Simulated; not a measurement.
ZnB15P15 at 4 levels of theory: results, times and hardware

The system is a supercell of composition ZnB15P15 with a charge of −1 per cell. A run at the HSE06 level (31 atoms, 1×1×1 shifted k mesh) took 47 s, on 8 threads of an Arm Neoverse V1, building on an earlier run. Every run below took under a minute.

Cell: 31 atoms, edges of 7.878 Å, angles of 109.5°, 12.14 Å³ per atom. Single points with forces, run with an electronic-structure code. Settings: a 1×1×1 shifted k mesh; spin-polarised; total moment held. Each run used 8 threads of an Arm Neoverse V1.

Method  Basis                         Gap (eV)  Largest force (eV/Å)  Net moment (μB)  Wall time  Notes
LDA     PAW (an earlier set), 420 eV  0.03      0.104                 1.00             4.2 s
PBE     PAW (an earlier set), 550 eV  0.05      0.030                 1.00             6.9 s
r²SCAN  PAW (an earlier set), 500 eV  0.16      0.169                 1.00             11 s
HSE06   PAW (an earlier set), 420 eV  –         0.307                 –                47 s       started from an earlier run; also populations, field gradients and analysis of states

No ratio to PBE is drawn for r²SCAN or HSE06, since the runs differ in settings. At one k point in this cell, the results of HSE06 may be off.

The HSE06 run was launched with:
    dft run input.yaml --threads 8 --pin off --max-ram 19783MiB --backend cpu --events-out ev --progress --plain --runs-dir out

Times are wall-clock times, each measured once on a host shared with other jobs, which makes it rough. The times of the program are those of a development build of December 2026. With spin, its times can include a search for a lower state. Gaps lie between the cell's highest filled and lowest empty level on the k mesh. The 1×1×1 mesh is coarse, and a denser one would cost more. The results hold for the settings shown, and need not be converged.
